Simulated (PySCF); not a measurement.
# The cost of calculations on C3H4F3O2

C3H4F3O2 (SMILES [OH+]=COCC(F)(F)F) has 12 atoms, and is taken here with a charge of +1 and with spin multiplicity 1. A TDDFT calculation at the B3LYP/def2-SVPD level (207 basis functions) needed 24 s in PySCF, on 1 thread of an Arm Neoverse V1. Every run below took under a minute.

Neighbour distances include: C–F 1.32 to 1.34 Å, C–O 1.25 to 1.45 Å, C–C 1.53 Å, O–H 0.98 Å. TDDFT calculation with polarisability, computed with PySCF 2.14.0 (with in-house routines). Settings: def2-SVPD (207 functions); density fitting. B3LYP (6 singlets) took 24 s on 1 thread of an Arm Neoverse V1. Result: lowest singlet excitation 6.42 eV, HOMO–LUMO gap 7.17 eV.

The geometry is the same as above. Single point, run with PySCF 2.14.0 (with in-house routines). Settings: def2-TZVP (272 functions); density fitting. ωB97X-D3(BJ) took 17 s on 1 thread of an Arm Neoverse V1. Result: energy −566.74571 hartree, HOMO–LUMO gap 12.59 eV.

Each time is the wall time of a single run on a host shared with other jobs, which makes it rough. Results belong to these settings; their convergence is not shown here.
